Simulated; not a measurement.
# The cost of calculations on LiAlGeSiH2

LiAlGeSiH2 has 6 atoms, and is taken here as neutral and with spin multiplicity 3, which need not be its ground state. A run at the r²SCAN-D4/def2-SVP level (87 basis functions) finished in 5.4 s, on 2 threads of an Arm Neoverse V1.

Neighbour distances include: Ge–Si 2.49 Å, Al–Ge 2.44 Å, Li–Ge 2.70 Å, Al–Si 2.41 Å. Single points, computed with an electronic-structure code. Settings: unrestricted. Each run used 2 threads of an Arm Neoverse V1.
- r²SCAN-D4 (def2-SVP, 87 functions; no search from other starts): 5.4 s; energy −2617.04773 hartree
- HF (STO-3G, 43 functions): 2.0 s; energy −2584.73032 hartree

No cost ratio is given, since the runs differ in settings. ⟨S²⟩ of the unrestricted determinant reaches 2.15, against 2.00 for a pure spin state.

The r²SCAN-D4/def2-SVP run was launched with `dft run input.yaml --threads 2 --pin off --max-ram 4350MiB --events-out events.jsonl --progress --plain --runs-dir runs`.

Times are wall-clock times, each measured once on a host shared with other jobs, which makes it rough. The program was a development build of December 2026, and later builds may differ in speed. Unless noted, its times include a search for a lower state from other starts. The results hold for the settings shown, and need not be converged.
